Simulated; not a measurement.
# How long does CCSD(T) take for C3H2BrClN2?

C3H2BrClN2 (SMILES Clc1c[nH]nc1Br) has 9 atoms, and is taken here as neutral and with spin multiplicity 1. A run at the CCSD(T)/def2-SVP level (130 basis functions) finished in 35 s, on 2 threads of an Arm Neoverse V2. Every run below took under a minute.

Neighbour distances include: C–Br 1.86 Å, C–Cl 1.71 Å, N–N 1.34 Å, C–N 1.33 to 1.36 Å. Single points, computed with an electronic-structure code. Hardware for each run: 2 threads of an Arm Neoverse V2.

| Method | Basis | Energy (hartree) | Correlation energy (hartree) | Wall time | Notes |
| --- | --- | --- | --- | --- | --- |
| MP2 | def2-TZVPP (273 functions) | −3256.96873 | −1.34032 | 13 s | 19 frozen orbitals |
| CCSD(T) | def2-SVP (130 functions) | −3256.04513 | −1.14696 | 35 s | 19 frozen orbitals |

No ratio is drawn from the two times, since the runs differ in settings.

Another geometry was used too. Neighbour distances include: C–Br 1.86 Å, C–Cl 1.71 Å, N–N 1.33 Å, C–N 1.32 to 1.35 Å. Single point, run with an electronic-structure code. Settings: def2-SVP (130 functions); no search from other starts. r²SCAN-D4 took 3.0 s on 2 threads of an Arm Neoverse V2. Result: energy −3258.57168 hartree, HOMO–LUMO gap 5.33 eV.

The CCSD(T)/def2-SVP run was launched with `dft run input.yaml --threads 2 --pin off --max-ram 5220MiB --events-out events.jsonl --progress --plain --runs-dir runs`.

Times are wall-clock times, each measured once on a host shared with other jobs, which makes it rough. The program was a development build of December 2026, and later builds may differ in speed. Unless noted, its times include a search for a lower state from other starts. The results hold for the settings shown, and need not be converged.
